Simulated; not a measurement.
AuNS at 2 levels of theory: results, times and hardware

AuNS (SMILES S=[N][Au]) has 3 atoms, and is taken here as neutral and with spin multiplicity 3, which need not be its ground state. A run at the CCSD(T)/def2-TZVPP level (129 basis functions) needed 3.7 min, on 1 thread of an AMD EPYC (Zen 3). Every run below took under five minutes.

Neighbour distances: Au–N 1.96 Å, N–S 1.55 Å. Single point, run with an electronic-structure code. Settings: def2-TZVPP (129 functions); unrestricted; core potential. CCSD(T) (6 frozen orbitals) took 3.7 min on 1 thread of an AMD EPYC (Zen 3). Result: energy −587.70745 hartree, correlation energy −0.96836 hartree.

The T1 diagnostic reaches 0.050, so coupled cluster is less dependable here than usual.

Another geometry was used too. Neighbour distances: Au–N 1.97 Å, N–S 1.53 Å. Single point, run with an electronic-structure code. Settings: def2-SVP (64 functions); unrestricted; no search from other starts; core potential. r²SCAN-D4 took 7.2 s on 1 thread of an AMD EPYC (Zen 3). Result: energy −588.43605 hartree.

The CCSD(T)/def2-TZVPP run was launched with:
    dft run input.yaml --threads 1 --pin off --max-ram 2610MiB --events-out events.jsonl --progress --plain --runs-dir runs

Each time is the wall time of a single run on a shared host, where other jobs can slow it. The times of the program are those of a development build of December 2026. Unless noted, its times include a search for a lower state from other starts. The results hold for the settings shown, and need not be converged.
